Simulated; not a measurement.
# Timings for C3H11AlGe: r²SCAN, CCSD(T) and more

C3H11AlGe (SMILES C[CH2][Al]([CH3])[GeH3]) has 16 atoms, and is taken here as neutral and with spin multiplicity 1. A run at the CCSD(T)/def2-SVP level (147 basis functions) took 87 s, on 2 threads of an AMD EPYC (Zen 3). Every run below took under five minutes.

Neighbour distances include: Al–Ge 2.49 Å, Al–C 1.97 to 1.98 Å, C–C 1.54 Å, Ge–H 1.56 Å. Single points, computed with an electronic-structure code. Each one ran with 2 threads of an AMD EPYC (Zen 3).

| Method | Basis | Energy (hartree) | Correlation energy (hartree) | Wall time | Notes |
| --- | --- | --- | --- | --- | --- |
| MP2 | def2-TZVPP (337 functions) | −2438.22576 | −0.88007 | 33 s | 17 frozen orbitals |
| CCSD(T) | def2-SVP (147 functions) | −2437.69765 | −0.82885 | 87 s | 17 frozen orbitals |

No cost ratio is given, since the runs differ in settings.

Another geometry was used too. Neighbour distances include: Al–Ge 2.45 Å, Al–C 1.99 to 2.01 Å, C–C 1.54 Å, Ge–H 1.51 to 1.52 Å. Single point, run with an electronic-structure code. Settings: def2-SVP (147 functions); no search from other starts. r²SCAN-D4 took 7.8 s on 2 threads of an AMD EPYC (Zen 3). Result: energy −2439.83262 hartree, HOMO–LUMO gap 4.40 eV.

The CCSD(T)/def2-SVP run was launched with `dft run input.yaml --threads 2 --pin off --max-ram 5220MiB --events-out events.jsonl --progress --plain --runs-dir runs`.

Times are wall-clock times, each measured once on a shared host, where other jobs can slow it. The program was a development build of December 2026, and later builds may differ in speed. Unless noted, its times include a search for a lower state from other starts. The results hold for the settings shown, and need not be converged.
